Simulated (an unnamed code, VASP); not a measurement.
# How long does G₀W₀@PBE take for Li2O?

The system is a crystal of composition Li2O. A run at the G₀W₀@PBE level (3 atoms, 6×6×6 k mesh) finished in 43 s in the unnamed code, on 2 threads of an Arm Neoverse V1.

Cell: 3 atoms, space group Fm-3m, edges of 3.233 Å, angles of 60°, 7.97 Å³ per atom. Single points, run with the unnamed code. Settings: no spin polarisation.

| Method | Basis | k mesh | Gap (eV) | Pressure (GPa) | Correlation energy (eV/atom) | Wall time | Hardware | Notes |
| --- | --- | --- | --- | --- | --- | --- | --- | --- |
| PBE | PAW, 420 eV | 10×10×10 | 5.05 | 3.0 | – | 0.53 s | 4 threads, Arm Neoverse V1 | also forces, stress and bands on a path |
| r²SCAN | PAW, 500 eV | 6×6×6 | 5.77 | 0.0 | – | 0.54 s | 4 threads, Arm Neoverse V1 | also forces, stress and fields on a grid |
| HF | PAW, 420 eV | 6×6×6 | 15.07 | −1.0 | – | 9.4 s | 4 threads, Arm Neoverse V1 | also forces, stress, bands on a path and fields on a grid |
| HSE06 | PAW, 420 eV | 6×6×6 | 6.65 | −0.3 | – | 7.0 s | 4 threads, Arm Neoverse V2 | also forces, stress and bands on a path |
| PBE0 | PAW, 420 eV | 6×6×6 | 7.39 | −0.3 | – | 8.7 s | 4 threads, Arm Neoverse V1 | also forces, stress and bands on a path |
| RPA@PBE | norm-conserving potentials, 1240 eV | 6×6×6 | – | – | −5.975 | 6.6 min | 1 × NVIDIA H100 + 2 threads, AMD EPYC 7R13 (Zen 3) | response to 480 eV, extrapolated; also fields on a grid |
| G₀W₀@HSE06 | PAW, 420 eV | 6×6×6 | 8.06 | – | – | 38 s | 2 threads, Arm Neoverse V1 | 89 empty bands; screening to 140 eV; contour deformation |
| G₀W₀@LDA | PAW, 420 eV | 6×6×6 | 7.31 | – | – | 14 s | 2 threads, Arm Neoverse V1 | 89 empty bands; screening to 140 eV; contour deformation |
| G₀W₀@PBE | PAW, 420 eV | 6×6×6 | 7.39 | – | – | 43 s | 2 threads, Arm Neoverse V1 | 165 empty bands; screening to 210 eV; contour deformation |

No ratio to PBE is drawn for the higher levels, since the runs differ in hardware or settings. The 8.06 eV of G₀W₀@HSE06 is a quasiparticle gap; its starting point has 6.65 eV.

Starting cell: 3 atoms, space group Fm-3m, edges of 3.291 Å, angles of 60°, 8.40 Å³ per atom. Relaxations of cell and atoms, computed with VASP 6.6.1. Settings: plane waves to 600 eV with PAW (Li_sv, O); no spin polarisation.

| Method | k mesh | Relaxed volume (Å³/atom) | Gap (eV) | Hardware | Notes |
| --- | --- | --- | --- | --- | --- |
| PBE-D3(BJ) | 6×6×6 | 7.71 | 5.10 | 1 MPI rank, Intel Xeon Platinum 8259CL (Cascade Lake) |  |
| r²SCAN | 8×8×8 | 7.94 | 5.74 | 1 MPI rank, Intel Xeon Platinum 8488C (Sapphire Rapids) |  |
| HSE06 | 6×6×6 | 7.88 | 6.69 | 4 MPI ranks, Intel Xeon Platinum 8559C (Emerald Rapids) | PRECFOCK = Fast |

The cell relaxes to 7.88 Å³ per atom with HSE06, against 7.71 with PBE-D3(BJ).

The G₀W₀@PBE run was launched with `dft run input.yaml --threads 2 --pin off --max-ram 3686MiB --backend cpu --events-out ev --progress --plain --runs-dir out`.

Each time is the wall time of a single run on a host shared with other jobs, which makes it rough. Other jobs may have used the GPU too. The times of the unnamed code are those of a development build of December 2026. Gaps are read on the k mesh, which can miss the band edges. The results hold for the settings shown, and need not be converged.
